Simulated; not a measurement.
Ge2Si8H13OCl3: results and run times by method

Ge2Si8H13OCl3 has 27 atoms, and is taken here as neutral and with spin multiplicity 1. A run at the CCSD(T)/def2-SVP level (267 basis functions) finished in 13 s, on one NVIDIA H100 GPU and 11 threads of an AMD EPYC 7R13 (Zen 3).

Neighbour distances include: Ge–Ge 2.47 Å, Ge–Si 2.39 to 2.40 Å, Ge–O 1.83 Å, Si–Cl 2.04 to 2.06 Å. Single points, run with an electronic-structure code. Each one ran with one NVIDIA H100 GPU and 11 threads of an AMD EPYC 7R13 (Zen 3).

Method     Basis                     Energy (hartree)  Dipole (D)  Wall time  Notes
LDA        def2-TZVPP                −7913.48584       2.62        3.5 s      also forces
PBE-D4     def2-TZVPP                −7931.67019       2.43        3.7 s      also forces
B97M-V     def2-TZVPP                −7932.36014       2.19        5.5 s      also forces
r²SCAN-D4  def2-TZVPP                −7933.76401       2.58        4.2 s      also forces
B3LYP-D4   def2-TZVPP                −7934.45314       2.57        4.8 s      also forces
PBE0-D4    def2-TZVPP                −7932.11928       2.58        4.7 s      also forces
ωB97M-V    def2-TZVPP                −7933.59078       2.61        7.4 s      also forces
PBE-QIDH   def2-TZVPP                −7930.47403       –           5.8 s
MP2        def2-TZVPP                −7925.86392       –           4.2 s
CCSD(T)    def2-SVP (267 functions)  −7923.69103       –           13 s

No ratio to PBE-D4/def2-TZVPP is drawn for the higher levels, because of different settings or a GPU on a shared host.

Each time is the wall time of a single run on a shared host, where other jobs can slow it. Other jobs may have used the GPU too. The program was a development build of December 2026, and later builds may differ in speed. Unless noted, its times include a search for a lower state from other starts. Results belong to these settings; their convergence is not shown here.
